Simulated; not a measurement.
# Timings for AgZn32S32: PBEsol and HSE06

The system is a supercell of composition AgZn32S32 with a charge of +1 per cell. A run at the HSE06 level (65 atoms, 1×1×1 shifted k mesh) finished in 32 s, on one NVIDIA GB300 GPU and 8 threads of an Arm Neoverse V2. Every run below took under a minute.

Cell: 65 atoms, edges of 10.713 Å, angles of 90°, 18.91 Å³ per atom. Single point with forces, populations and analysis of states, computed with an electronic-structure code. Settings: plane waves to 420 eV with PAW; a 1×1×1 shifted k mesh; no spin polarisation; symmetry off. HSE06 took 32 s on one NVIDIA GB300 GPU and 8 threads of an Arm Neoverse V2. Result: gap 4.12 eV, largest force 0.080 eV/Å.

Starting cell: 65 atoms, edges of 10.713 Å, angles of 90°, 18.91 Å³ per atom. Its atoms' positions may differ from those above. Relaxation of the atoms, run with an electronic-structure code. Further output: populations. Settings: plane waves to 420 eV with PAW; a 1×1×1 shifted k mesh; no spin polarisation; symmetry off. PBEsol took 7.1 s on one NVIDIA GB300 GPU and 8 threads of an Arm Neoverse V2. Result: gap 2.81 eV.

The HSE06 run was launched with `dft run in.yaml --threads 8 --pin off --max-ram 118750MiB --runs-dir r --events-out ev --progress --plain --backend cuda --devices 0,`.

Each time is the wall time of a single run on a host shared with other jobs, which makes it rough. Other jobs may have used the GPU too. The program was a development build of December 2026, and later builds may differ in speed. Gaps lie between the cell's highest filled and lowest empty level on the k mesh. The results hold for the settings shown, and need not be converged.
